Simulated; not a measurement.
C3H4BFO3: results and run times by method

C3H4BFO3 (SMILES BC1(F)COC(=O)O1) has 12 atoms, and is taken here as neutral and with spin multiplicity 1. A run at the CCSD(T)/def2-SVP level (132 basis functions) needed 93 s, on 2 threads of an AMD EPYC (Zen 3). Every run below took under five minutes.

Neighbour distances include: C–F 1.37 Å, C–O 1.18 to 1.41 Å, C–C 1.54 Å, B–C 1.58 Å. Single points, run with an electronic-structure code. Each one ran with 2 threads of an AMD EPYC (Zen 3).

Method   Basis                       Energy (hartree)  Correlation energy (hartree)  Wall time  Notes
MP2      def2-TZVPP (304 functions)  −466.32344        −1.49646                      29 s       8 frozen orbitals
CCSD(T)  def2-SVP (132 functions)    −465.52588        −1.25757                      93 s       8 frozen orbitals

No cost ratio is given, since the runs differ in settings.

Another geometry was used too. Neighbour distances include: C–F 1.39 Å, C–O 1.18 to 1.41 Å, C–C 1.56 Å, B–C 1.59 Å. Single point, computed with an electronic-structure code. Settings: def2-SVP (132 functions); no search from other starts. r²SCAN-D4 took 6.0 s on 2 threads of an AMD EPYC (Zen 3). Result: energy −466.47755 hartree, HOMO–LUMO gap 4.13 eV.

The CCSD(T)/def2-SVP run was launched with:
    dft run input.yaml --threads 2 --pin off --max-ram 5220MiB --events-out events.jsonl --progress --plain --runs-dir runs

Times are wall-clock times, each measured once on a shared host, where other jobs can slow it. The times of the program are those of a development build of December 2026. Unless noted, its times include a search for a lower state from other starts. The results hold for the settings shown, and need not be converged.
